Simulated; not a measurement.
# The cost of calculations on NbPt3

The system is a crystal of composition NbPt3. A relaxation of cell and atoms at the r²SCAN level (8 atoms, 8×8×8 k mesh) needed 2.3 min, on 4 threads of an Intel Xeon at 2.7 GHz. Every run below took under five minutes.

Starting cell: 8 atoms, space group Pmmn, edges of 4.603, 5.585 and 4.903 Å, angles of 90°, 15.75 Å³ per atom. Relaxations of cell and atoms, computed with an electronic-structure code. Settings: an 8×8×8 k mesh; no spin polarisation.

| Method | Basis | Relaxed volume (Å³/atom) | Gap (eV) | Wall time | Hardware |
| --- | --- | --- | --- | --- | --- |
| PBE | PAW, 420 eV | 15.93 | none | 4.6 min | 1 thread, Intel Xeon Platinum 8488C (Sapphire Rapids) |
| r²SCAN | PAW, 500 eV | 15.64 | none | 2.3 min | 4 threads, Intel Xeon at 2.7 GHz |

No ratio is drawn from the two times, since the runs differ in hardware and settings.

The r²SCAN run was launched with `dft run input.yaml --threads 4 --pin off --max-ram 8192MiB --backend cpu --events-out ev --progress --plain --runs-dir out`.

Times are wall-clock times, each measured once on a host shared with other jobs, which makes it rough. The times of the program are those of a development build of December 2026. The results hold for the settings shown, and need not be converged.
